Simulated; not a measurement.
# What HF and r²SCAN cost for C3H4BeO

C3H4BeO has 9 atoms, and is taken here as neutral and with spin multiplicity 1. A run at the r²SCAN-D4/def2-SVP level (85 basis functions) finished in 2.7 s, on 1 thread of an Arm Neoverse V1.

Neighbour distances include: C–O 1.38 to 1.45 Å, C–C 1.37 to 1.45 Å, Be–O 1.69 Å, Be–C 1.70 to 2.01 Å. Single points, run with an electronic-structure code. Hardware for each run: 1 thread of an Arm Neoverse V1.

| Method | Basis | Energy (hartree) | Wall time | Notes |
| --- | --- | --- | --- | --- |
| r²SCAN-D4 | def2-SVP (85 functions) | −206.30811 | 2.7 s | no search from other starts |
| HF | STO-3G (29 functions) | −202.74244 | 0.18 s |  |

No ratio is drawn from the two times, since the runs differ in settings.

The r²SCAN-D4/def2-SVP run was launched with `dft run input.yaml --threads 1 --pin off --max-ram 2610MiB --events-out events.jsonl --progress --plain --runs-dir runs`.

Times are wall-clock times, each measured once on a shared host, where other jobs can slow it. The times of the program are those of a development build of December 2026. Unless noted, its times include a search for a lower state from other starts. The results hold for the settings shown, and need not be converged.
